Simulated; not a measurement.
# CHBNSi at 6 levels of theory: results, times and hardware

CHBNSi has 5 atoms, and is taken here as neutral and with spin multiplicity 2. A run at the CCSD(T)/def2-TZVPP level (149 basis functions) needed 69 s, on 2 threads of an Arm Neoverse V1. Every run below took under five minutes.

Neighbour distances include: Si–C 1.84 Å, B–Si 2.00 Å, C–N 1.38 Å, B–N 1.37 Å. Single points, computed with an electronic-structure code. Settings: def2-TZVPP (149 functions); unrestricted. Each one ran with 2 threads of an Arm Neoverse V1.
- PBE-D4: 3.6 s; energy −407.41460 hartree
- r²SCAN-D4: 9.0 s; energy −407.60868 hartree
- B3LYP-D4: 3.9 s; energy −407.72676 hartree
- PBE0-D4: 4.6 s; energy −407.43804 hartree
- ωB97M-V: 14 s; energy −407.64408 hartree
- CCSD(T) (8 frozen orbitals): 69 s; energy −406.98864 hartree, correlation energy −0.57246 hartree

No ratio to PBE-D4 is drawn for the higher levels, because of different settings or searches for a lower state. ⟨S²⟩ of the unrestricted determinant reaches 1.05, against 0.75 for a pure spin state. The T1 diagnostic reaches 0.056, so coupled cluster is less dependable here than usual.

The CCSD(T) run was launched with `dft run in.yaml --threads 2 --pin off --events-out ev --progress --plain --max-ram 4352MiB`.

Times are wall-clock times, each measured once on a shared host, where other jobs can slow it. The times of the program are those of a development build of December 2026. Unless noted, its times include a search for a lower state from other starts. The results hold for the settings shown, and need not be converged.
